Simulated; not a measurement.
The cost of calculations on C4H8FNO

C4H8FNO (SMILES CC(F)CC(N)=O) has 15 atoms, and is taken here as neutral and with spin multiplicity 1. A run at the CCSD(T)/def2-SVP level (138 basis functions) finished in 33 s, on 4 threads of an Arm Neoverse V1.

Neighbour distances include: C–F 1.40 Å, C–O 1.21 Å, C–N 1.36 Å, C–C 1.51 to 1.52 Å. Single points, run with an electronic-structure code. Each one ran with 4 threads of an Arm Neoverse V1.

Method   Basis                       Energy (hartree)  Correlation energy (hartree)  HOMO–LUMO gap (eV)  Dipole (D)  Wall time  Notes
PBE0     def2-SVPD (210 functions)   −386.40660        –                             7.70                2.76        5.1 s      also forces
MP2      def2-TZVPP (329 functions)  −386.42610        −1.36086                      –                   –           8.7 s      7 frozen orbitals
CCSD(T)  def2-SVP (138 functions)    −385.78468        −1.17122                      –                   –           33 s       7 frozen orbitals

No ratio to PBE0/def2-SVPD is drawn for MP2/def2-TZVPP or CCSD(T)/def2-SVP, since the runs differ in settings.

Another geometry was used too. Neighbour distances include: C–F 1.39 Å, C–O 1.21 Å, C–N 1.35 Å, C–C 1.52 to 1.53 Å. Single point, computed with an electronic-structure code. Settings: def2-SVP (138 functions); no search from other starts. r²SCAN-D4 took 1.6 s on 4 threads of an Arm Neoverse V1. Result: energy −386.59149 hartree.

The CCSD(T)/def2-SVP run was launched with:
    dft run input.yaml --threads 4 --pin off --max-ram 7830MiB --events-out events.jsonl --progress --plain --runs-dir runs

Times are wall-clock times, each measured once on a host shared with other jobs, which makes it rough. The times of the program are those of a development build of December 2026. Unless noted, its times include a search for a lower state from other starts. The results hold for the settings shown, and need not be converged.
